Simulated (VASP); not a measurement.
# The cost of calculations on ZrPS

The system is a crystal of composition ZrPS. A run at the PBE0 level (6 atoms, 3×3×1 k mesh) took 4.0 min in VASP, with 1 MPI rank on an Intel Xeon Platinum 8481C (Sapphire Rapids).

Cell: 6 atoms, space group P4/nmm, edges of 3.640, 3.640 and 8.274 Å, angles of 90°, 18.27 Å³ per atom. Single points with forces and stress, run with VASP 6.6.1. Settings: no spin polarisation. Hardware for each run: 1 MPI rank on an Intel Xeon Platinum 8481C (Sapphire Rapids).

| Method | Basis | k mesh | Gap (eV) | Pressure (GPa) | Largest force (eV/Å) | Wall time |
| --- | --- | --- | --- | --- | --- | --- |
| PBE | PAW (P, S, Zr_sv), 500 eV | 7×7×3 | none | −8.2 | 1.582 | 52 s |
| PBE0 | PAW (P, S, Zr_sv), 400 eV | 3×3×1 | none | −12.4 | 2.650 | 4.0 min |

No ratio is drawn from the two times, since the runs differ in settings. The forces show that the atoms are well away from equilibrium. The time of PBE0 includes a first step with PBE, which took 14 s.

Each step of the PBE0 run was launched with `mpirun -np 1 vasp_std > vasp.out`.

Each time is the wall time of a single run on a shared host, where other jobs can slow it. The 3×3×1 mesh is coarse, and a denser one would cost more. Results belong to these settings; their convergence is not shown here.
